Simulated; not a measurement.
# What r²SCAN and CCSD(T) cost for C6H2F2O2

C6H2F2O2 (SMILES O=C1C=C(F)C(=O)C=C1F) has 12 atoms, and is taken here as neutral and with spin multiplicity 1. A run at the CCSD(T)/def2-SVP level (150 basis functions) finished in 2.5 min, on 2 threads of an Intel Xeon at 2.7 GHz.

Neighbour distances: C–F 1.31 Å, C–O 1.21 Å, C–C 1.34 to 1.50 Å, C–H 1.09 Å. Single points, run with an electronic-structure code. Each run used 2 threads of an Intel Xeon at 2.7 GHz.

| Method | Basis | Energy (hartree) | Correlation energy (hartree) | Wall time | Notes |
| --- | --- | --- | --- | --- | --- |
| MP2 | def2-TZVPP (338 functions) | −579.00642 | −1.84701 | 40 s | 10 frozen orbitals |
| CCSD(T) | def2-SVP (150 functions) | −578.02079 | −1.55448 | 2.5 min | 10 frozen orbitals |

No cost ratio is given, since the runs differ in settings.

Another geometry was used too. Neighbour distances: C–F 1.33 Å, C–O 1.21 Å, C–C 1.34 to 1.50 Å, C–H 1.08 Å. Single point, computed with an electronic-structure code. Settings: def2-SVP (150 functions); no search from other starts. r²SCAN-D4 took 5.4 s on 2 threads of an Intel Xeon at 2.7 GHz. Result: energy −579.20404 hartree, HOMO–LUMO gap 2.44 eV.

The CCSD(T)/def2-SVP run was launched with `dft run input.yaml --threads 2 --pin off --max-ram 5220MiB --events-out events.jsonl --progress --plain --runs-dir runs`.

Each time is the wall time of a single run on a shared host, where other jobs can slow it. The times of the program are those of a development build of December 2026. Unless noted, its times include a search for a lower state from other starts. Results belong to these settings; their convergence is not shown here.
